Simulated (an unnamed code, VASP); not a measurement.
# The cost of calculations on MgGa17N18

The system is a supercell of composition MgGa17N18. A relaxation of the atoms at the r²SCAN level (36 atoms, 2×2×2 shifted k mesh) finished in 2.7 min in the unnamed code, on 8 threads of an Intel Xeon Platinum 8488C (Sapphire Rapids).

Starting cell: 36 atoms, edges of 7.567 Å, angles of 78.2°, 11.37 Å³ per atom. Relaxation of the atoms, computed with the unnamed code. Further output: populations and fields on a grid. Settings: plane waves to 500 eV with PAW; a 2×2×2 shifted k mesh; spin-polarised. r²SCAN took 2.7 min on 8 threads of an Intel Xeon Platinum 8488C (Sapphire Rapids). Result: no gap, net moment 1.00 μB.

Another structure of this composition: 36 atoms, edges of 7.653 Å, angles of 78.2°, 11.76 Å³ per atom. Single point with forces, stress, populations and fields on a grid, run with VASP 6.6.1. Settings: plane waves to 520 eV with PAW (Ga_d, Mg, N); a 2×2×2 shifted k mesh; spin-polarised; PBE with 1 MPI rank on an AMD EPYC (Zen 5). Result: no gap, pressure 1.2 GPa, largest force 0.013 eV/Å.

The r²SCAN run was launched with `dft run input.yaml --threads 8 --pin off --max-ram 20480MiB --backend cpu --events-out ev --progress --plain --runs-dir out`.

Times are wall-clock times, each measured once on a host shared with other jobs, which makes it rough. The unnamed code was a development build of December 2026, and later builds may differ in speed. With spin, its times can include a search for a lower state. Some runs may not have reached the lowest state. Results belong to these settings; their convergence is not shown here.
